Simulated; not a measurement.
# CH3AlGe at 3 levels of theory: results, times and hardware

CH3AlGe has 6 atoms, and is taken here with a charge of −1 and with spin multiplicity 2. A run at the CCSD(T)/def2-SVPD level (106 basis functions) needed 23 s, on 2 threads of an Arm Neoverse V2.

Neighbour distances include: Al–Ge 2.82 Å, Ge–C 2.05 Å, Al–C 2.02 Å, Ge–H 1.74 Å. Single points, run with an electronic-structure code. Settings: unrestricted. Hardware for each run: 2 threads of an Arm Neoverse V2.

| Method | Basis | Energy (hartree) | Correlation energy (hartree) | Wall time | Notes |
| --- | --- | --- | --- | --- | --- |
| PBE0 | def2-TZVPD (161 functions) | −2358.92659 | – | 6.9 s | also forces |
| MP2 | def2-TZVPPD (190 functions) | −2357.36996 | −0.48523 | 12 s | 15 frozen orbitals |
| CCSD(T) | def2-SVPD (106 functions) | −2356.97658 | −0.48249 | 23 s | 15 frozen orbitals |

No ratio to PBE0/def2-TZVPD is drawn for MP2/def2-TZVPPD or CCSD(T)/def2-SVPD, since the runs differ in settings. ⟨S²⟩ of the unrestricted determinant reaches 1.01, against 0.75 for a pure spin state. The T1 diagnostic reaches 0.045, so coupled cluster is less dependable here than usual.

The CCSD(T)/def2-SVPD run was launched with `dft run input.yaml --threads 2 --pin off --max-ram 4350MiB --events-out events.jsonl --progress --plain --runs-dir runs`.

Times are wall-clock times, each measured once on a shared host, where other jobs can slow it. The program was a development build of December 2026, and later builds may differ in speed. Unless noted, its times include a search for a lower state from other starts. The results hold for the settings shown, and need not be converged.
